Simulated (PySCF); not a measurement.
# How long does B3LYP take for NdH6O3?

NdH6O3 has 10 atoms, and is taken here with a charge of +3 and with spin multiplicity 1. A run at the B3LYP level (105 basis functions) took 6.7 s in PySCF, on 2 threads of an Arm Neoverse V1, building on an earlier run. Every run below took under a minute.

Neighbour distances: Nd–O 2.32 Å, O–H 0.99 Å. Single points with forces, computed with PySCF 2.14.0. Settings: Nd lcecp-1-SVP with ECP49, O def2-SVP, H def2-SVP (105 functions); density fitting; 3 f electrons in the core, outside the multiplicity; started from an earlier run. Each one ran with 2 threads of an Arm Neoverse V1.
- PBE: 7.4 s; energy −261.73820 hartree, HOMO–LUMO gap 5.48 eV
- M06-L: 12 s; energy −261.95454 hartree, HOMO–LUMO gap 6.57 eV
- r²SCAN: 9.1 s; energy −261.87159 hartree, HOMO–LUMO gap 6.43 eV
- B3LYP: 6.7 s; energy −261.98536 hartree, HOMO–LUMO gap 7.49 eV

No ratio to PBE is drawn for M06-L, r²SCAN or B3LYP, because of a start from an earlier run.

The B3LYP run was launched with `OMP_NUM_THREADS=2 python run.py`.

Times are wall-clock times, each measured once on a shared host, where other jobs can slow it. The results hold for the settings shown, and need not be converged.
